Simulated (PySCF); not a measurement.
Timings for C15H15OP: KT3 and PBE0

C15H15OP (SMILES C=C(c1ccccc1)P(C)(=O)c1ccccc1) has 32 atoms, and is taken here as neutral and with spin multiplicity 1. An NMR calculation at the PBE0/pcSseg-2 level (829 basis functions) took 2.6 min in PySCF, on 4 threads of an Arm Neoverse N1.

Neighbour distances: P–O 1.50 Å, C–P 1.81 to 1.83 Å, C–C 1.34 to 1.48 Å, C–H 1.09 to 1.10 Å. NMR calculations, computed with PySCF 2.14.0 (with in-house routines). Settings: pcSseg-2 (829 functions); density fitting. Each run used 4 threads of an Arm Neoverse N1.

Method  Mean C shielding (ppm)  Mean H shielding (ppm)  HOMO–LUMO gap (eV)  Wall time
KT3     58.7                    25.43                   4.13                89 s
PBE0    50.3                    25.08                   6.07                2.6 min

No cost ratio is given, since the runs differ in settings.

Times are wall-clock times, each measured once on a shared host, where other jobs can slow it. Results belong to these settings; their convergence is not shown here.
